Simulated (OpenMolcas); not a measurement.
MgHCl at 7 levels of theory: results, times and hardware

MgHCl has 3 atoms, and is taken here with a charge of +1 and with spin multiplicity 2. A run at the B3LYP/STO-3G level (19 basis functions) took 7.5 s in OpenMolcas, on 1 thread of an Arm Neoverse V1.

Neighbour distances: Mg–Cl 2.19 Å, Mg–H 1.69 Å. Single points, run with OpenMolcas 26.06. Settings: STO-3G (19 functions); unrestricted. Each one ran with 1 thread of an Arm Neoverse V1.

Method  Energy (hartree)  Wall time
PBE     −652.78155        6.9 s
SVWN5   −650.60708        6.3 s
r²SCAN  −653.08539        9.6 s
HF      −652.08015        1.9 s
B3LYP   −653.12721        7.5 s
M06-2X  −653.14150        8.7 s
PBE0    −652.88476        6.6 s

With matching settings and hardware, r²SCAN took about 1.4 times as long as PBE, and PBE0 about as long.

The B3LYP run was launched with:
    pymolcas calc.inp > calc.log

Each time is the wall time of a single run on a shared host, where other jobs can slow it. The results hold for the settings shown, and need not be converged.
